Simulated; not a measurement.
# CH4F2GaN: results and run times by method

CH4F2GaN has 9 atoms, and is taken here as neutral and with spin multiplicity 1. A run at the r²SCAN-D4/def2-SVP level (108 basis functions) finished in 1.7 s, on 2 threads of an Arm Neoverse V2. Every run below took under ten seconds.

Neighbour distances include: Ga–F 1.77 Å, Ga–C 2.17 Å, C–N 1.27 Å, Ga–H 1.50 Å. Single points, computed with an electronic-structure code. Each one ran with 2 threads of an Arm Neoverse V2.
- r²SCAN-D4 (def2-SVP, 108 functions; no search from other starts): 1.7 s; energy −2219.23299 hartree, HOMO–LUMO gap 3.87 eV
- HF (STO-3G, 42 functions): 0.18 s; energy −2190.36225 hartree

No cost ratio is given, since the runs differ in settings.

The r²SCAN-D4/def2-SVP run was launched with `dft run input.yaml --threads 2 --pin off --max-ram 5220MiB --events-out events.jsonl --progress --plain --runs-dir runs`.

Times are wall-clock times, each measured once on a shared host, where other jobs can slow it. The times of the program are those of a development build of December 2026. Unless noted, its times include a search for a lower state from other starts. The results hold for the settings shown, and need not be converged.
